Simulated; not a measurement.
Timings for W23MoSe48: PBE, HSE06 and more

The system is a supercell of composition W23MoSe48. A run at the HSE06 level (72 atoms, 1×1×1 shifted k mesh) took 43 s, on one NVIDIA H100 GPU and 4 threads of an AMD EPYC 7R13 (Zen 3), building on an earlier run. Every run below took under a minute.

Cell: 72 atoms, edges of 11.258, 11.258 and 12.826 Å, angles of 90°, 90° and 120°, 19.55 Å³ per atom. Single points with forces, run with an electronic-structure code. Settings: no spin polarisation. Hardware for each run: one NVIDIA H100 GPU and 4 threads of an AMD EPYC 7R13 (Zen 3).

Method  Basis                         k mesh         Gap (eV)  Largest force (eV/Å)  Wall time  Notes
PBE     PAW (an earlier set), 420 eV  2×2×2 shifted  1.27      0.046                 17 s       started from an earlier run; also populations and analysis of states
r²SCAN  PAW (an earlier set), 500 eV  2×2×2 shifted  1.40      0.346                 11 s
HSE06   PAW (an earlier set), 420 eV  1×1×1 shifted  2.34      0.559                 43 s       started from an earlier run; also populations and analysis of states

No ratio to PBE is drawn for r²SCAN or HSE06, since the runs differ in settings.

Times are wall-clock times, each measured once on a host shared with other jobs, which makes it rough. Other jobs may have used the GPU too. The program was a development build of December 2026, and later builds may differ in speed. Gaps lie between the cell's highest filled and lowest empty level on the k mesh. Results belong to these settings; their convergence is not shown here.
